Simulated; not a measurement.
# Timings for C4H4Cl3F: r²SCAN, CCSD(T) and more

C4H4Cl3F (SMILES CC(=CCl)C(F)(Cl)Cl) has 12 atoms, and is taken here as neutral and with spin multiplicity 1. A run at the CCSD(T)/def2-SVP level (144 basis functions) needed 31 s, on 4 threads of an Arm Neoverse V2. Every run below took under a minute.

Neighbour distances: C–Cl 1.73 to 1.82 Å, C–F 1.34 Å, C–C 1.36 to 1.51 Å, C–H 1.10 to 1.11 Å. Single points, run with an electronic-structure code. Each one ran with 4 threads of an Arm Neoverse V2.
- MP2 (def2-TZVPP, 337 functions; 20 frozen orbitals): 12 s; energy −1633.30334 hartree, correlation energy −1.47833 hartree
- CCSD(T) (def2-SVP, 144 functions; 20 frozen orbitals): 31 s; energy −1632.28920 hartree, correlation energy −1.23613 hartree

No ratio is drawn from the two times, since the runs differ in settings.

Another geometry was used too. Neighbour distances: C–Cl 1.71 to 1.80 Å, C–F 1.34 Å, C–C 1.33 to 1.50 Å, C–H 1.08 to 1.09 Å. Single point, computed with an electronic-structure code. Settings: def2-SVP (144 functions); no search from other starts. r²SCAN-D4 took 2.2 s on 4 threads of an Arm Neoverse V2. Result: energy −1634.40470 hartree.

The CCSD(T)/def2-SVP run was launched with `dft run input.yaml --threads 4 --pin off --max-ram 7830MiB --events-out events.jsonl --progress --plain --runs-dir runs`.

Times are wall-clock times, each measured once on a shared host, where other jobs can slow it. The times of the program are those of a development build of December 2026. Unless noted, its times include a search for a lower state from other starts. Results belong to these settings; their convergence is not shown here.
